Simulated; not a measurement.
# InSi2H5S at 2 levels of theory: results, times and hardware

InSi2H5S has 9 atoms, and is taken here as neutral and with spin multiplicity 3, which need not be its ground state. A run at the PBE0/def2-TZVPD level (233 basis functions) took 68 s, on 2 threads of an Arm Neoverse V2. Every run below took under five minutes.

Neighbour distances: In–S 2.57 Å, Si–S 2.14 Å, Si–Si 2.35 Å, Si–H 1.49 to 1.52 Å. Single point, computed with an electronic-structure code. Settings: def2-TZVPD (233 functions); unrestricted; core potential. PBE0 took 68 s on 2 threads of an Arm Neoverse V2. Result: energy −1169.93107 hartree.

Another geometry was used too. Neighbour distances: In–S 2.56 Å, Si–S 2.11 Å, Si–Si 2.32 Å, Si–H 1.46 to 1.49 Å. Single point, computed with an electronic-structure code. Settings: def2-SVP (105 functions); unrestricted; no search from other starts; core potential. r²SCAN-D4 took 6.9 s on 2 threads of an Arm Neoverse V2. Result: energy −1169.96615 hartree.

The PBE0/def2-TZVPD run was launched with `dft run input.yaml --threads 2 --pin off --max-ram 4350MiB --events-out events.jsonl --progress --plain --runs-dir runs`.

Times are wall-clock times, each measured once on a host shared with other jobs, which makes it rough. The times of the program are those of a development build of December 2026. Unless noted, its times include a search for a lower state from other starts. The results hold for the settings shown, and need not be converged.
